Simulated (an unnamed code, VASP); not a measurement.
# Timings for NiN: PBEsol and more

The system is a crystal of composition NiN.

Cell: 2 atoms, space group F-43m, edges of 3.051 Å, angles of 60°, 10.04 Å³ per atom. Single points with forces and stress, computed with the unnamed code. Settings: spin-polarised.
- PBEsol (all-electron LAPW; 11×11×11 mesh): 26 s on 2 threads of an Intel Xeon at 2.7 GHz; no gap, pressure −7.9 GPa
- r²SCAN (plane waves to 500 eV with PAW; 16×16×16 mesh; also populations and fields on a grid): 2.1 min on 1 thread of an Intel Xeon Platinum 8488C (Sapphire Rapids); no gap, pressure −5.6 GPa

No cost ratio is given, since the runs differ in hardware and settings.

Another cell: 2 atoms, space group F-43m, edges of 3.006 Å, angles of 60°, 9.61 Å³ per atom. Single point with populations, run with VASP 6.6.1. Settings: plane waves to 520 eV with PAW (N, Ni); a 7×7×7 k mesh; spin-polarised; PBE0 with 4 MPI ranks on an Intel Xeon Platinum 8488C (Sapphire Rapids). Result: no gap, pressure 2.7 GPa, net moment 0.21 μB.

Each step of the PBE0 run was launched with `mpirun -np 4 vasp_std > vasp.out`.

Each time is the wall time of a single run on a host shared with other jobs, which makes it rough. The unnamed code was a development build of December 2026, and later builds may differ in speed. With spin, its times can include a search for a lower state. Some runs may not have reached the lowest state. The results hold for the settings shown, and need not be converged.
